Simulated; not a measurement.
What HF and r²SCAN cost for AlBPN

AlBPN (SMILES [B]1=[N+]2[P-][Al]12) has 4 atoms, and is taken here as neutral and with spin multiplicity 1. A run at the r²SCAN-D4/def2-SVP level (64 basis functions) needed 1.5 s, on 2 threads of an Arm Neoverse V1. Every run below took under ten seconds.

Neighbour distances include: Al–P 2.30 Å, P–N 1.66 Å, Al–N 2.21 Å, Al–B 2.05 Å. Single points, computed with an electronic-structure code. Each run used 2 threads of an Arm Neoverse V1.

Method     Basis                    Energy (hartree)  Wall time  Notes
r²SCAN-D4  def2-SVP (64 functions)  −662.92433        1.5 s      no search from other starts
HF         STO-3G (28 functions)    −653.84327        0.20 s

No cost ratio is given, since the runs differ in settings.

The r²SCAN-D4/def2-SVP run was launched with:
    dft run input.yaml --threads 2 --pin off --max-ram 4350MiB --events-out events.jsonl --progress --plain --runs-dir runs

Each time is the wall time of a single run on a shared host, where other jobs can slow it. The times of the program are those of a development build of December 2026. Unless noted, its times include a search for a lower state from other starts. The results hold for the settings shown, and need not be converged.
